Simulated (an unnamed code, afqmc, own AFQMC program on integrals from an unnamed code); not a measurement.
How long does full CI take for HfH?

HfH has 2 atoms, and is taken here with a charge of +1 and with spin multiplicity 3, which need not be its ground state. A run at the full CI/def2-TZVP level (46 basis functions) needed 5.5 s in the unnamed code, on 1 thread of an Arm Neoverse V1.

Neighbour distances: Hf–H 1.86 Å. Single points, run with the unnamed code. Settings: core potential.

Method     Basis                      Energy (hartree)  Correlation energy (hartree)  Wall time  Hardware                                            Notes
PBE        def2-TZVP (46 functions)   −48.22265         –                             9.0 s      1 thread, Arm Neoverse V1                           unrestricted
r²SCAN     def2-TZVP (46 functions)   −48.23049         –                             24 s       1 thread, Arm Neoverse V1                           unrestricted; also forces
HF         def2-TZVP (46 functions)   −47.73035         –                             0.69 s     1 thread, Arm Neoverse V1                           unrestricted
B3LYP      def2-TZVP (46 functions)   −48.23145         –                             3.7 s      1 thread, Arm Neoverse V1                           unrestricted
CAM-B3LYP  def2-TZVP (46 functions)   −48.16292         –                             6.5 s      1 thread, Arm Neoverse V1                           unrestricted
r²SCANh    def2-TZVP (46 functions)   −48.21500         –                             11 s       1 thread, Arm Neoverse V1                           unrestricted
B2PLYP     def2-TZVP (46 functions)   −48.04085         –                             6.0 s      1 thread, Arm Neoverse V1                           4 frozen orbitals; unrestricted
MP2        def2-TZVP (46 functions)   −47.92774         −0.19739                      0.84 s     1 thread, Arm Neoverse V1                           no frozen orbitals; unrestricted
RPA@PBE    def2-TZVP (46 functions)   −47.83816         −0.11993                      14 s       1 thread, Arm Neoverse V1                           4 frozen orbitals; unrestricted
CCSD       def2-TZVP (46 functions)   −47.77782         −0.04747                      3.5 s      1 thread, Arm Neoverse V1                           4 frozen orbitals; unrestricted
CCSD(T)    def2-TZVP (46 functions)   −47.77867         −0.04832                      4.9 s      1 thread, Arm Neoverse V1                           4 frozen orbitals; unrestricted; also forces
CCSD(T)    def2-TZVPP (70 functions)  −47.78628         −0.05405                      12 s       1 thread, AMD EPYC 7R13 (Zen 3)                     4 frozen orbitals; unrestricted; also forces
CCSD(T)    def2-TZVPP (70 functions)  −47.78628         −0.05405                      17 s       1 × NVIDIA H100 + 2 threads, AMD EPYC 7R13 (Zen 3)  4 frozen orbitals; unrestricted
CCSDT(Q)   def2-TZVP (46 functions)   −47.77902         −0.04867                      12 s       1 thread, Arm Neoverse V1                           4 frozen orbitals; unrestricted
full CI    def2-TZVP (46 functions)   −47.77637         –                             5.5 s      1 thread, Arm Neoverse V1                           4 frozen orbitals; restricted open-shell

No ratio to PBE/def2-TZVP is drawn for the higher levels, because of different hardware or settings or searches for a lower state. CCSDT(Q)/def2-TZVP lies 0.35 millihartree below CCSD(T)/def2-TZVP.

Another geometry was used too. Neighbour distances: Hf–H 1.83 Å. Single point, computed with afqmc (an in-house AFQMC program). Settings: def2-TZVP (46 functions); unrestricted; 4 correlated electrons; integrals made beforehand. AFQMC/CISD (phaseless, with the CISD trial state; statistical error 0.08 millihartree) result: energy −47.77919 hartree.

The full CI/def2-TZVP run was launched with:
    dft run in.yaml --threads 1 --pin off --events-out ev --progress --plain --max-ram 2393MiB

Each time is the wall time of a single run on a host shared with other jobs, which makes it rough. Other jobs may have used the GPU too. The times of the unnamed code are those of a development build of December 2026. Unless noted, its times include a search for a lower state from other starts. The results hold for the settings shown, and need not be converged.
